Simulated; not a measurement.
# BSiHCl2F2: results and run times by method

BSiHCl2F2 (SMILES FB(F)[SiH](Cl)Cl) has 7 atoms, and is taken here as neutral and with spin multiplicity 3, which need not be its ground state. A run at the PBE0/def2-SVPD level (152 basis functions) finished in 8.4 s, on 1 thread of an Intel Xeon 6975P-C (Granite Rapids).

Neighbour distances: Si–Cl 2.07 Å, B–Si 2.03 Å, B–F 1.32 Å, Si–H 1.48 Å. Single point, run with an electronic-structure code. Settings: def2-SVPD (152 functions); unrestricted. PBE0 took 8.4 s on 1 thread of an Intel Xeon 6975P-C (Granite Rapids). Result: energy −1433.89490 hartree.

Another geometry was used too. Neighbour distances: Si–Cl 2.02 to 2.03 Å, B–Si 1.99 Å, B–F 1.31 to 1.32 Å, Si–H 1.46 Å. Single point, computed with an electronic-structure code. Settings: def2-SVP (101 functions); unrestricted; no search from other starts. r²SCAN-D4 took 3.6 s on 1 thread of an Intel Xeon 6975P-C (Granite Rapids). Result: energy −1434.33087 hartree.

The PBE0/def2-SVPD run was launched with `dft run input.yaml --threads 1 --pin off --max-ram 2610MiB --events-out events.jsonl --progress --plain --runs-dir runs`.

Each time is the wall time of a single run on a shared host, where other jobs can slow it. The times of the program are those of a development build of December 2026. Unless noted, its times include a search for a lower state from other starts. The results hold for the settings shown, and need not be converged.
